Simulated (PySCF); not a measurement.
# The cost of calculations on C5H9BF2

C5H9BF2 (SMILES FB(F)CCC1CC1) has 17 atoms, and is taken here as neutral and with spin multiplicity 1. An NMR calculation at the PBE0/pcSseg-1 level (181 basis functions) needed 18 s in PySCF, on 1 thread of an Arm Neoverse V2. Every run below took under a minute.

Neighbour distances: B–F 1.32 Å, C–C 1.50 to 1.52 Å, B–C 1.56 Å, C–H 1.09 to 1.11 Å. NMR calculations, computed with PySCF 2.14.0 (with in-house routines). Settings: pcSseg-1 (181 functions); density fitting. Each run used 1 thread of an Arm Neoverse V2.

| Method | Mean C shielding (ppm) | Mean H shielding (ppm) | HOMO–LUMO gap (eV) | Wall time | Notes |
| --- | --- | --- | --- | --- | --- |
| KT2 | 168.2 | 30.55 | 6.23 | 26 s |  |
| PBE0 | 171.0 | 30.56 | 8.47 | 18 s | continuum solvent, methanol |

No cost ratio is given, since the runs differ in settings.

Times are wall-clock times, each measured once on a shared host, where other jobs can slow it. The results hold for the settings shown, and need not be converged.
